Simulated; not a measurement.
How long does CCSD(T) take for C6H6FO?

C6H6FO (SMILES Cc1cc[o+]cc1F) has 14 atoms, and is taken here with a charge of +1 and with spin multiplicity 1. A run at the CCSD(T)/def2-SVP level (142 basis functions) needed 40 s, on 4 threads of an Arm Neoverse V1. Every run below took under a minute.

Neighbour distances: C–F 1.31 Å, C–O 1.33 Å, C–C 1.38 to 1.49 Å, C–H 1.09 to 1.10 Å. Single points, run with an electronic-structure code. Hardware for each run: 4 threads of an Arm Neoverse V1.

Method   Basis                       Energy (hartree)  Correlation energy (hartree)  Wall time  Notes
MP2      def2-TZVPP (332 functions)  −406.29472        −1.40457                      10 s       8 frozen orbitals
CCSD(T)  def2-SVP (142 functions)    −405.64124        −1.22302                      40 s       8 frozen orbitals

No cost ratio is given, since the runs differ in settings.

Another geometry was used too. Neighbour distances: C–F 1.32 Å, C–O 1.31 Å, C–C 1.37 to 1.47 Å, C–H 1.08 to 1.09 Å. Single point, run with an electronic-structure code. Settings: def2-SVP (142 functions); no search from other starts. r²SCAN-D4 took 2.0 s on 4 threads of an Arm Neoverse V1. Result: energy −406.50688 hartree.

The CCSD(T)/def2-SVP run was launched with:
    dft run input.yaml --threads 4 --pin off --max-ram 7830MiB --events-out events.jsonl --progress --plain --runs-dir runs

Times are wall-clock times, each measured once on a shared host, where other jobs can slow it. The program was a development build of December 2026, and later builds may differ in speed. Unless noted, its times include a search for a lower state from other starts. Results belong to these settings; their convergence is not shown here.
